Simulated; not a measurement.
# The cost of calculations on C3H8GeO2

C3H8GeO2 (SMILES O[C]1([GeH3])COC1) has 14 atoms, and is taken here as neutral and with spin multiplicity 1. A run at the CCSD(T)/def2-SVP level (142 basis functions) finished in 19 s, on 2 threads of an Intel Xeon 6975P-C (Granite Rapids). Every run below took under a minute.

Neighbour distances include: Ge–C 1.98 Å, C–O 1.41 to 1.44 Å, C–C 1.54 to 1.55 Å, Ge–H 1.54 Å. Single points, run with an electronic-structure code. Each one ran with 2 threads of an Intel Xeon 6975P-C (Granite Rapids).

| Method | Basis | Energy (hartree) | Correlation energy (hartree) | Wall time | Notes |
| --- | --- | --- | --- | --- | --- |
| MP2 | def2-TZVPP (315 functions) | −2344.63006 | −1.24113 | 9.0 s | 14 frozen orbitals |
| CCSD(T) | def2-SVP (142 functions) | −2343.90475 | −1.09488 | 19 s | 14 frozen orbitals |

No ratio is drawn from the two times, since the runs differ in settings.

Another geometry was used too. Neighbour distances include: Ge–C 1.99 Å, C–O 1.41 to 1.43 Å, C–C 1.53 Å, Ge–H 1.49 to 1.50 Å. Single point, computed with an electronic-structure code. Settings: def2-SVP (142 functions); no search from other starts. r²SCAN-D4 took 1.4 s on 2 threads of an Intel Xeon 6975P-C (Granite Rapids). Result: energy −2345.89565 hartree, HOMO–LUMO gap 6.08 eV.

The CCSD(T)/def2-SVP run was launched with `dft run input.yaml --threads 2 --pin off --max-ram 5220MiB --events-out events.jsonl --progress --plain --runs-dir runs`.

Each time is the wall time of a single run on a shared host, where other jobs can slow it. The program was a development build of December 2026, and later builds may differ in speed. Unless noted, its times include a search for a lower state from other starts. Results belong to these settings; their convergence is not shown here.
